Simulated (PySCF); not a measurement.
# How long does B3LYP take for C2H7SeSi2?

C2H7SeSi2 (SMILES C=C1[SiH2][Se+]1[SiH3]) has 12 atoms, and is taken here with a charge of +1 and with spin multiplicity 1. A run at the B3LYP/def2-TZVP level (226 basis functions) took 41 s in PySCF, on 1 thread of an Arm Neoverse N1. Every run below took under a minute.

Neighbour distances include: Si–Se 2.38 Å, C–Se 1.99 Å, Si–C 1.82 Å, C–C 1.33 Å. Single points, computed with PySCF 2.14.0 (with in-house routines). Settings: def2-TZVP (226 functions); density fitting. Each run used 1 thread of an Arm Neoverse N1.

| Method | Energy (hartree) | HOMO–LUMO gap (eV) | Wall time | Notes |
| --- | --- | --- | --- | --- |
| B3LYP | −3060.87292 | 6.20 | 41 s | continuum solvent, benzonitrile |
| PBE0-D3(BJ) | −3060.10120 | 6.60 | 22 s |  |

No ratio is drawn from the two times, since the runs differ in settings.

Times are wall-clock times, each measured once on a shared host, where other jobs can slow it. Results belong to these settings; their convergence is not shown here.
